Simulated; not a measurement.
C2H3F2Si at 2 levels of theory: results, times and hardware

C2H3F2Si (SMILES FC=C[SiH]F) has 8 atoms, and is taken here as neutral and with spin multiplicity 2. A run at the r²SCAN-D4/def2-SVP level (89 basis functions) needed 1.6 s, on 2 threads of an Intel Xeon Platinum 8488C (Sapphire Rapids). Every run below took under ten seconds.

Neighbour distances include: Si–F 1.62 Å, Si–C 1.84 Å, C–F 1.35 Å, C–C 1.34 Å. Single points, run with an electronic-structure code. Settings: unrestricted. Each run used 2 threads of an Intel Xeon Platinum 8488C (Sapphire Rapids).

Method     Basis                    Energy (hartree)  Wall time  Notes
r²SCAN-D4  def2-SVP (89 functions)  −566.70962        1.6 s      no search from other starts
HF         STO-3G (32 functions)    −558.16759        0.20 s

No cost ratio is given, since the runs differ in settings. ⟨S²⟩ of the unrestricted determinant reaches 1.03, against 0.75 for a pure spin state.

The r²SCAN-D4/def2-SVP run was launched with:
    dft run input.yaml --threads 2 --pin off --max-ram 4350MiB --events-out events.jsonl --progress --plain --runs-dir runs

Each time is the wall time of a single run on a shared host, where other jobs can slow it. The times of the program are those of a development build of December 2026. Unless noted, its times include a search for a lower state from other starts. Results belong to these settings; their convergence is not shown here.
